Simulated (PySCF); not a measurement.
# CH6BBrClP: results and run times by method

CH6BBrClP (SMILES [PH3+][BH-](Br)CCl) has 11 atoms, and is taken here as neutral and with spin multiplicity 1. A TDDFT calculation at the PBE0/def2-SVPD level (180 basis functions) finished in 25 s in PySCF, on 1 thread of an Intel Xeon Platinum 8259CL (Cascade Lake). Every run below took under a minute.

Neighbour distances include: B–Br 2.00 Å, C–Cl 1.80 Å, B–P 1.94 Å, B–C 1.63 Å. TDDFT calculations with polarisability, run with PySCF 2.14.0 (with in-house routines). Settings: def2-SVPD (180 functions); density fitting.
- BP86 (1 singlet and 2 triplets): 24 s on 1 thread of an Arm Neoverse V1; lowest singlet excitation 5.10 eV, HOMO–LUMO gap 5.05 eV
- PBE0 (6 singlets and 2 triplets): 25 s on 1 thread of an Intel Xeon Platinum 8259CL (Cascade Lake); lowest singlet excitation 5.95 eV, HOMO–LUMO gap 7.11 eV

No ratio is drawn from the two times, since the runs differ in hardware and settings.

Times are wall-clock times, each measured once on a host shared with other jobs, which makes it rough. The results hold for the settings shown, and need not be converged.
